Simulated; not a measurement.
# What BLYP and CCSD(T) cost for C2H2Se

C2H2Se (SMILES C#C[SeH]) has 5 atoms, and is taken here as neutral and with spin multiplicity 1. A run at the CCSD(T)/def2-TZVPP level (138 basis functions) needed 15 s, on 2 threads of an AMD EPYC 7B13 (Zen 3).

Neighbour distances: C–Se 1.82 Å, C–C 1.20 Å, Se–H 1.47 Å, C–H 1.06 Å. Single points, run with an electronic-structure code. Each run used 2 threads of an AMD EPYC 7B13 (Zen 3).

| Method | Basis | Energy (hartree) | Correlation energy (hartree) | HOMO–LUMO gap (eV) | Dipole (D) | Wall time | Notes |
| --- | --- | --- | --- | --- | --- | --- | --- |
| BLYP-D4 | def2-TZVPP (138 functions) | −2478.93089 | – | 4.22 | – | 1.1 s |  |
| revPBE-D4 | def2-TZVPP (138 functions) | −2478.70488 | – | 4.31 | – | 1.1 s |  |
| B97M-V | def2-TZVPP (138 functions) | −2478.47511 | – | 4.81 | – | 4.0 s |  |
| r²SCAN-D4 | def2-TZVPP (138 functions) | −2478.85116 | – | 4.77 | 0.60 | 2.8 s | also forces |
| HSE06-D4 | def2-TZVPP (138 functions) | −2478.52959 | – | 5.56 | – | 1.7 s |  |
| PBE0-D4 | def2-TZVPP (138 functions) | −2478.53112 | – | 6.34 | – | 1.5 s |  |
| ωB97X-V | def2-TZVPP (138 functions) | −2478.66366 | – | 10.74 | – | 3.7 s |  |
| PBE-QIDH | def2-TZVPP (138 functions) | −2478.19760 | – | – | – | 2.8 s | 11 frozen orbitals |
| MP2 | ANO-RCC-VTZP (131 functions) | −2505.50515 | −0.52404 | – | – | 4.3 s | 11 frozen orbitals |
| RPA@PBE | def2-TZVPP (138 functions) | −2477.54947 | −0.89399 | – | – | 2.4 s | 11 frozen orbitals |
| CCSD(T) | def2-TZVPP (138 functions) | −2477.30810 | −0.61647 | – | – | 15 s | 11 frozen orbitals |

On like hardware and at like settings, PBE-QIDH/def2-TZVPP took about 2.4 times as long as BLYP-D4/def2-TZVPP, RPA@PBE/def2-TZVPP about 2.1 times and CCSD(T)/def2-TZVPP about 13 times. No ratio to BLYP-D4/def2-TZVPP is drawn for r²SCAN-D4/def2-TZVPP or MP2/ANO-RCC-VTZP, since the runs differ in settings.

The CCSD(T)/def2-TZVPP run was launched with `dft run in.yaml --threads 2 --pin off --events-out ev --progress --plain --max-ram 4352MiB`.

Times are wall-clock times, each measured once on a shared host, where other jobs can slow it. The program was a development build of December 2026, and later builds may differ in speed. Unless noted, its times include a search for a lower state from other starts. Results belong to these settings; their convergence is not shown here.
